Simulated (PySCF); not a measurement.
# What TPSSh and M06-2X cost for C2H2BF2

C2H2BF2 (SMILES [CH]=CB(F)F) has 7 atoms, and is taken here as neutral and with spin multiplicity 2. A run at the M06-2X/def2-TZVP level (167 basis functions) finished in 22 s in PySCF, on 1 thread of an Arm Neoverse V2. Every run below took under a minute.

Neighbour distances: B–F 1.32 Å, C–C 1.32 Å, B–C 1.55 Å, C–H 1.09 to 1.10 Å. Single points, computed with PySCF 2.14.0 (with in-house routines). Settings: unrestricted; density fitting. Hardware for each run: 1 thread of an Arm Neoverse V2.

| Method | Basis | Energy (hartree) | Dipole (D) | Wall time |
| --- | --- | --- | --- | --- |
| M06-2X | def2-TZVP (167 functions) | −301.99636 | 2.30 | 22 s |
| TPSSh-D3(BJ) | def2-SVPD (122 functions) | −301.77015 | 2.25 | 14 s |

No ratio is drawn from the two times, since the runs differ in settings.

Each time is the wall time of a single run on a host shared with other jobs, which makes it rough. Results belong to these settings; their convergence is not shown here.
